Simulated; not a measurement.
# Timings for Si3NH7S: r²SCAN, CCSD(T) and more

Si3NH7S (SMILES N[SiH]1[SiH2][SiH2]S1) has 12 atoms, and is taken here as neutral and with spin multiplicity 1. A run at the CCSD(T)/def2-SVP level (121 basis functions) needed 26 s, on 2 threads of an AMD EPYC (Zen 3).

Neighbour distances include: Si–S 2.18 to 2.21 Å, Si–Si 2.36 Å, Si–N 1.72 Å, Si–H 1.49 to 1.50 Å. Single points, run with an electronic-structure code. Hardware for each run: 2 threads of an AMD EPYC (Zen 3).

| Method | Basis | Energy (hartree) | Correlation energy (hartree) | HOMO–LUMO gap (eV) | Dipole (D) | Wall time | Notes |
| --- | --- | --- | --- | --- | --- | --- | --- |
| PBE0 | def2-SVPD (175 functions) | −1324.72144 | – | 6.33 | 1.66 | 20 s | also forces |
| MP2 | def2-TZVPP (297 functions) | −1323.75411 | −0.74959 | – | – | 28 s | 21 frozen orbitals |
| CCSD(T) | def2-SVP (121 functions) | −1323.16121 | −0.67592 | – | – | 26 s | 21 frozen orbitals |

No ratio to PBE0/def2-SVPD is drawn for MP2/def2-TZVPP or CCSD(T)/def2-SVP, since the runs differ in settings.

Another geometry was used too. Neighbour distances include: Si–S 2.17 to 2.22 Å, Si–Si 2.33 to 2.34 Å, Si–N 1.72 Å, Si–H 1.46 to 1.47 Å. Single point, computed with an electronic-structure code. Settings: def2-SVP (121 functions); no search from other starts. r²SCAN-D4 took 5.7 s on 2 threads of an AMD EPYC (Zen 3). Result: energy −1325.13008 hartree.

The CCSD(T)/def2-SVP run was launched with `dft run input.yaml --threads 2 --pin off --max-ram 4350MiB --events-out events.jsonl --progress --plain --runs-dir runs`.

Times are wall-clock times, each measured once on a host shared with other jobs, which makes it rough. The program was a development build of December 2026, and later builds may differ in speed. Unless noted, its times include a search for a lower state from other starts. Results belong to these settings; their convergence is not shown here.
